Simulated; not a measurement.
# YbGe: results and run times by method

The system is a crystal of composition YbGe. A run at the r²SCAN level (4 atoms, 8×8×8 k mesh) took 68 s, on 2 threads of an Arm Neoverse V1. Every run below took under five minutes.

Cell: 4 atoms, space group Cmcm, edges of 5.810, 5.810 and 3.973 Å, angles of 90°, 90° and 135.5°, 23.52 Å³ per atom. Single points with forces, stress and populations, run with an electronic-structure code. Settings: an 8×8×8 k mesh; no spin polarisation. Each one ran with 2 threads of an Arm Neoverse V1.
- LDA (plane waves to 420 eV with PAW): 19 s; no gap, pressure −5.5 GPa, largest force 0.089 eV/Å
- PBEsol (plane waves to 420 eV with PAW): 19 s; no gap, pressure −3.2 GPa, largest force 0.064 eV/Å
- r²SCAN (plane waves to 500 eV with PAW; also fields on a grid): 68 s; no gap, pressure −1.4 GPa, largest force 0.089 eV/Å

No ratio to LDA is drawn for r²SCAN, since the runs differ in settings.

The r²SCAN run was launched with `dft run input.yaml --threads 2 --pin off --max-ram 2662MiB --backend cpu --events-out ev --progress --plain --runs-dir out`.

Each time is the wall time of a single run on a shared host, where other jobs can slow it. The program was a development build of December 2026, and later builds may differ in speed. The results hold for the settings shown, and need not be converged.
